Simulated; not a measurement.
# How long does PBE0 take for Ca5Si3?

Ca5Si3 has 8 atoms, and is taken here as neutral and with spin multiplicity 3, which need not be its ground state. A run at the PBE0-D4/def2-TZVP level (291 basis functions) finished in 34 s, on 6 threads of an Intel Xeon at 2.7 GHz. Every run below took under five minutes.

Neighbour distances: Ca–Ca 3.45 to 3.77 Å, Ca–Si 2.79 to 3.00 Å, Si–Si 2.48 to 2.57 Å. Single points, run with an electronic-structure code. Settings: def2-TZVP (291 functions); unrestricted; no search from other starts. Hardware for each run: 6 threads of an Intel Xeon at 2.7 GHz.

| Method | Energy (hartree) | Wall time | Notes |
| --- | --- | --- | --- |
| PBE-D4 | −4254.98500 | 12 s | started from an earlier run |
| B97M-V | −4255.42730 | 2.1 min | started from an earlier run |
| PBE0-D4 | −4255.26791 | 34 s |  |

No ratio to PBE-D4 is drawn for B97M-V or PBE0-D4, because of different settings or a start from an earlier run.

The PBE0-D4 run was launched with `dft run in.yaml --threads 6 --pin off --events-out ev --progress --plain --max-ram 7833MiB`.

Times are wall-clock times, each measured once on a host shared with other jobs, which makes it rough. The program was a development build of December 2026, and later builds may differ in speed. The results hold for the settings shown, and need not be converged.
